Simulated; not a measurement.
# CH4ClSiSn at 2 levels of theory: results, times and hardware

CH4ClSiSn has 8 atoms, and is taken here with a charge of +1 and with spin multiplicity 1. A run at the r²SCAN-D4/def2-SVP level (96 basis functions) took 7.8 s, on 1 thread of an AMD EPYC (Zen 3). Every run below took under ten seconds.

Neighbour distances include: Sn–Cl 2.88 Å, Sn–C 2.27 Å, Si–Cl 2.12 Å, Si–H 1.48 Å. Single points, computed with an electronic-structure code. Hardware for each run: 1 thread of an AMD EPYC (Zen 3).
- r²SCAN-D4 (def2-SVP, 96 functions; no search from other starts; core potential): 7.8 s; energy −1003.94209 hartree, HOMO–LUMO gap 1.53 eV
- HF (STO-3G, 54 functions): 3.6 s; energy −6743.03152 hartree

No cost ratio is given, since the runs differ in settings.

The r²SCAN-D4/def2-SVP run was launched with `dft run input.yaml --threads 1 --pin off --max-ram 2610MiB --events-out events.jsonl --progress --plain --runs-dir runs`.

Times are wall-clock times, each measured once on a shared host, where other jobs can slow it. The times of the program are those of a development build of December 2026. Unless noted, its times include a search for a lower state from other starts. The results hold for the settings shown, and need not be converged.
